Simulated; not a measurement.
# C8H6BF3Se: results and run times by method

C8H6BF3Se (SMILES FB(F)c1cccc2c1C(F)C[Se]2) has 19 atoms, and is taken here as neutral and with spin multiplicity 1. A run at the r²SCAN-D4/def2-SVP level (230 basis functions) took 3.3 s, on 8 threads of an Intel Xeon Platinum 8259CL (Cascade Lake).

Neighbour distances include: C–Se 1.90 to 1.97 Å, C–F 1.39 Å, B–F 1.32 Å, C–C 1.38 to 1.52 Å. Single points, run with an electronic-structure code. Each run used 8 threads of an Intel Xeon Platinum 8259CL (Cascade Lake).

| Method | Basis | Energy (hartree) | HOMO–LUMO gap (eV) | Wall time | Notes |
| --- | --- | --- | --- | --- | --- |
| r²SCAN-D4 | def2-SVP (230 functions) | −3033.45110 | 3.04 | 3.3 s | no search from other starts |
| HF | STO-3G (84 functions) | −2994.93265 | – | 0.87 s |  |

No cost ratio is given, since the runs differ in settings.

The r²SCAN-D4/def2-SVP run was launched with `dft run input.yaml --threads 8 --pin off --max-ram 13920MiB --events-out events.jsonl --progress --plain --runs-dir runs`.

Times are wall-clock times, each measured once on a host shared with other jobs, which makes it rough. The program was a development build of December 2026, and later builds may differ in speed. Unless noted, its times include a search for a lower state from other starts. The results hold for the settings shown, and need not be converged.
